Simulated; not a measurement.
# The cost of calculations on CH3AlOSi

CH3AlOSi has 7 atoms, and is taken here as neutral and with spin multiplicity 1. A run at the CCSD(T)/def2-TZVPP level (188 basis functions) needed 36 s, on 2 threads of an Arm Neoverse V1. Every run below took under a minute.

Neighbour distances include: Si–O 1.62 Å, Al–O 1.71 Å, Si–C 1.69 Å, Si–H 1.48 Å. Single points, run with an electronic-structure code. Settings: def2-TZVPP (188 functions). Each one ran with 2 threads of an Arm Neoverse V1.
- PBE-D4: 2.0 s; energy −646.74640 hartree
- r²SCAN-D4: 4.3 s; energy −647.04274 hartree
- B3LYP-D4: 2.5 s; energy −647.22004 hartree
- PBE0-D4: 2.8 s; energy −646.79545 hartree, HOMO–LUMO gap 4.63 eV
- ωB97M-V: 10 s; energy −647.09036 hartree
- CCSD(T) (12 frozen orbitals): 36 s; energy −646.06259 hartree, correlation energy −0.62381 hartree

On like hardware and at like settings, r²SCAN-D4 took about 2.1 times as long as PBE-D4, ωB97M-V about 4.9 times and CCSD(T) about 18 times.

The CCSD(T) run was launched with `dft run in.yaml --threads 2 --pin off --events-out ev --progress --plain --max-ram 4352MiB`.

Each time is the wall time of a single run on a shared host, where other jobs can slow it. The times of the program are those of a development build of December 2026. Unless noted, its times include a search for a lower state from other starts. Results belong to these settings; their convergence is not shown here.
